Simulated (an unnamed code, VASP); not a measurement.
# How long does r²SCAN take for NbHg2P3?

The system is a crystal of composition NbHg2P3. A relaxation of cell and atoms at the r²SCAN+rVV10 level (6 atoms, 12×12×2 k mesh) needed 1.7 min in the unnamed code, on 2 threads of an Arm Neoverse V1.

Starting cell: 6 atoms, space group P-3m1, edges of 3.504, 3.504 and 10.515 Å, angles of 90°, 90° and 120°, 18.64 Å³ per atom. Relaxation of cell and atoms, computed with the unnamed code. Settings: plane waves to 500 eV with PAW; a 12×12×2 k mesh; no spin polarisation. r²SCAN+rVV10 took 1.7 min on 2 threads of an Arm Neoverse V1. Result: relaxed volume 19.32 Å³/atom, no gap.

The cell is the same as at the start above. Single point with forces and stress, run with VASP 6.6.1. Settings: plane waves to 500 eV with PAW (Hg, Nb_sv, P); a 6×6×2 k mesh; no spin polarisation; PBEsol with 1 MPI rank on an Intel Xeon. Result: no gap, pressure 0.4 GPa, largest force 0.047 eV/Å.

The r²SCAN+rVV10 run was launched with `dft run input.yaml --threads 2 --pin off --max-ram 2211MiB --backend cpu --events-out ev --progress --plain --runs-dir out`.

Times are wall-clock times, each measured once on a shared host, where other jobs can slow it. The unnamed code was a development build of December 2026, and later builds may differ in speed. Results belong to these settings; their convergence is not shown here.
